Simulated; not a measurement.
# What r²SCAN and CCSD(T) cost for C2H3GeN

C2H3GeN (SMILES [CH]1=[Ge]2[NH][CH]12) has 7 atoms, and is taken here as neutral and with spin multiplicity 1. A run at the CCSD(T)/def2-TZVP level (159 basis functions) needed 36 s, on 2 threads of an Arm Neoverse V2. Every run below took under a minute.

Neighbour distances include: Ge–N 1.97 Å, Ge–C 1.94 to 2.29 Å, C–N 1.38 Å, C–C 1.37 Å. Single points, computed with an electronic-structure code. Each run used 2 threads of an Arm Neoverse V2.

| Method | Basis | Energy (hartree) | Wall time | Notes |
| --- | --- | --- | --- | --- |
| r²SCAN-D4 | def2-SVP (89 functions) | −2209.26538 | 1.3 s | no search from other starts |
| HF | STO-3G (36 functions) | −2181.94697 | 0.14 s |  |

No ratio is drawn from the two times, since the runs differ in settings.

Another geometry was used too. Neighbour distances include: Ge–N 2.03 Å, Ge–C 1.91 to 2.27 Å, C–N 1.37 Å, C–C 1.39 Å. Single point, run with an electronic-structure code. Settings: def2-TZVP (159 functions). CCSD(T) (12 frozen orbitals) took 36 s on 2 threads of an Arm Neoverse V2. Result: energy −2208.07751 hartree, correlation energy −0.79557 hartree.

The CCSD(T)/def2-TZVP run was launched with `dft run input.yaml --threads 2 --pin off --max-ram 4350MiB --events-out events.jsonl --progress --plain --runs-dir runs`.

Times are wall-clock times, each measured once on a host shared with other jobs, which makes it rough. The times of the program are those of a development build of December 2026. Unless noted, its times include a search for a lower state from other starts. Results belong to these settings; their convergence is not shown here.
